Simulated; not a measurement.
Timings for Be2F3: PBE, PBE0 and more

Be2F3 has 5 atoms, and is taken here with a charge of −1 and with spin multiplicity 3, which need not be its ground state. A run at the PBE0-D4/def2-TZVPD level (164 basis functions) took 3.8 s, on 4 threads of an Arm Neoverse V1. Every run below took under ten seconds.

Neighbour distances: Be–F 1.39 to 1.58 Å, Be–Be 2.21 Å. Single points, run with an electronic-structure code. Settings: def2-TZVPD (164 functions); unrestricted; no search from other starts. Each run used 4 threads of an Arm Neoverse V1.

Method     Energy (hartree)  Wall time  Notes
PBE-D4     −329.02783        4.2 s      started from an earlier run
r²SCAN-D4  −329.23653        4.8 s      started from an earlier run
PBE0-D4    −329.03500        3.8 s

No ratio to PBE-D4 is drawn for r²SCAN-D4 or PBE0-D4, because of different settings or a start from an earlier run. The highest filled level lies above zero in at least one run, where the extra charge is then held only by the finite basis.

The PBE0-D4 run was launched with:
    dft run in.yaml --threads 4 --pin off --events-out ev --progress --plain --max-ram 3916MiB

Times are wall-clock times, each measured once on a host shared with other jobs, which makes it rough. The program was a development build of December 2026, and later builds may differ in speed. The results hold for the settings shown, and need not be converged.
